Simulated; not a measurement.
# The cost of calculations on C3H9Bi

C3H9Bi has 13 atoms, and is taken here with a charge of +1 and with spin multiplicity 2. A run at the PBE0-D4/def2-TZVP level (197 basis functions) needed 4.6 s, on 4 threads of an Arm Neoverse V2, building on an earlier run.

Neighbour distances: C–Bi 2.27 Å, C–H 1.10 Å. Single points, computed with an electronic-structure code. Settings: def2-TZVP (197 functions); unrestricted; no search from other starts; core potential; started from an earlier run. Each one ran with 4 threads of an Arm Neoverse V2.
- PBE-D4: 2.7 s; energy −333.95472 hartree
- r²SCAN-D4: 7.0 s; energy −334.11764 hartree
- PBE0-D4: 4.6 s; energy −333.94615 hartree

No ratio to PBE-D4 is drawn for r²SCAN-D4 or PBE0-D4, because of a start from an earlier run.

The PBE0-D4 run was launched with `dft run in.yaml --threads 4 --pin off --events-out ev --progress --plain --max-ram 3916MiB`.

Each time is the wall time of a single run on a shared host, where other jobs can slow it. The program was a development build of December 2026, and later builds may differ in speed. The results hold for the settings shown, and need not be converged.
